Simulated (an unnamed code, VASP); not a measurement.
# What PBE and HSE06 cost for In9As9

The system is a supercell of composition In9As9. A run at the HSE06 level (18 atoms, 6×6×1 k mesh) finished in 59 s in the unnamed code, on one NVIDIA H100 GPU and 2 threads of an AMD EPYC 7R13 (Zen 3).

Cell: 18 atoms, edges of 4.375, 4.375 and 32.146 Å, angles of 90°, 90° and 120°, 29.60 Å³ per atom. Single points, computed with the unnamed code. Settings: plane waves to 420 eV with PAW (an earlier set); no spin polarisation. Each run used one NVIDIA H100 GPU and 2 threads of an AMD EPYC 7R13 (Zen 3).

| Method | k mesh | Gap (eV) | Wall time | Notes |
| --- | --- | --- | --- | --- |
| PBE-D3(BJ) | 9×9×1 | none | 8.0 s | also forces |
| HSE06 | 6×6×1 | 0.12 | 59 s |  |

No ratio is drawn from the two times, since the runs differ in settings.

Another structure of this composition: 18 atoms, edges of 4.300, 4.300 and 31.601 Å, angles of 90°, 90° and 120°, 28.12 Å³ per atom. Single point with forces and stress, computed with VASP 6.6.1. Settings: plane waves to 440 eV with PAW (As, In_d); a 9×9×1 k mesh; no spin polarisation. r²SCAN+rVV10 result: gap 0.13 eV, pressure 0.2 GPa.

r²SCAN+rVV10 includes a first step with PBE.

Each step of the r²SCAN+rVV10 run was launched with `mpirun -np 1 vasp_std > vasp.out`.

Times are wall-clock times, each measured once on a shared host, where other jobs can slow it. Other jobs may have used the GPU too. The times of the unnamed code are those of a development build of December 2026. Gaps lie between the cell's highest filled and lowest empty level on the k mesh. Results belong to these settings; their convergence is not shown here.
